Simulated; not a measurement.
# C7H7FSi at 3 levels of theory: results, times and hardware

C7H7FSi (SMILES C=CC#CC#CC[SiH2]F) has 16 atoms, and is taken here as neutral and with spin multiplicity 1. A run at the CCSD(T)/def2-SVP level (165 basis functions) needed 62 s, on 4 threads of an Arm Neoverse V2. Every run below took under five minutes.

Neighbour distances include: Si–F 1.63 Å, Si–C 1.89 Å, C–C 1.22 to 1.44 Å, Si–H 1.49 Å. Single points, run with an electronic-structure code. Hardware for each run: 4 threads of an Arm Neoverse V2.

| Method | Basis | Energy (hartree) | Correlation energy (hartree) | Wall time | Notes |
| --- | --- | --- | --- | --- | --- |
| MP2 | def2-TZVPP (388 functions) | −659.06578 | −1.45382 | 14 s | 13 frozen orbitals |
| CCSD(T) | def2-SVP (165 functions) | −658.36276 | −1.28355 | 62 s | 13 frozen orbitals |

No cost ratio is given, since the runs differ in settings.

Another geometry was used too. Neighbour distances include: Si–F 1.61 Å, Si–C 1.91 Å, C–C 1.21 to 1.44 Å, Si–H 1.45 to 1.46 Å. Single point, run with an electronic-structure code. Settings: def2-SVP (165 functions); no search from other starts. r²SCAN-D4 took 2.1 s on 4 threads of an Arm Neoverse V2. Result: energy −659.60628 hartree.

The CCSD(T)/def2-SVP run was launched with `dft run input.yaml --threads 4 --pin off --max-ram 7830MiB --events-out events.jsonl --progress --plain --runs-dir runs`.

Times are wall-clock times, each measured once on a host shared with other jobs, which makes it rough. The times of the program are those of a development build of December 2026. Unless noted, its times include a search for a lower state from other starts. Results belong to these settings; their convergence is not shown here.
